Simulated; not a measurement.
# How long does CCSD(T) take for C2H3Ge?

C2H3Ge (SMILES [CH2][CH]=[Ge]) has 6 atoms, and is taken here as neutral and with spin multiplicity 2. A run at the CCSD(T)/def2-SVP level (75 basis functions) finished in 17 s, on 1 thread of an Arm Neoverse V2. Every run below took under a minute.

Neighbour distances: Ge–C 1.96 Å, C–C 1.36 Å, C–H 1.11 Å. Single points, run with an electronic-structure code. Settings: unrestricted. Each one ran with 1 thread of an Arm Neoverse V2.
- PBE0 (def2-TZVPD, 155 functions; also forces): 21 s; energy −2154.59937 hartree, dipole 0.90 D
- MP2 (def2-TZVPP, 152 functions; 11 frozen orbitals): 23 s; energy −2153.32792 hartree, correlation energy −0.51980 hartree
- CCSD(T) (def2-SVP, 75 functions; 11 frozen orbitals): 17 s; energy −2152.95520 hartree, correlation energy −0.49677 hartree

No ratio to PBE0/def2-TZVPD is drawn for MP2/def2-TZVPP or CCSD(T)/def2-SVP, since the runs differ in settings. ⟨S²⟩ of the unrestricted determinant reaches 0.93, against 0.75 for a pure spin state.

Another geometry was used too. Neighbour distances: Ge–C 1.93 Å, C–C 1.35 Å, C–H 1.08 to 1.09 Å. Single point, computed with an electronic-structure code. Settings: def2-SVP (75 functions); unrestricted; no search from other starts. r²SCAN-D4 took 4.2 s on 1 thread of an Arm Neoverse V2. Result: energy −2154.55519 hartree.

The CCSD(T)/def2-SVP run was launched with `dft run input.yaml --threads 1 --pin off --max-ram 2610MiB --events-out events.jsonl --progress --plain --runs-dir runs`.

Each time is the wall time of a single run on a shared host, where other jobs can slow it. The times of the program are those of a development build of December 2026. Unless noted, its times include a search for a lower state from other starts. The results hold for the settings shown, and need not be converged.
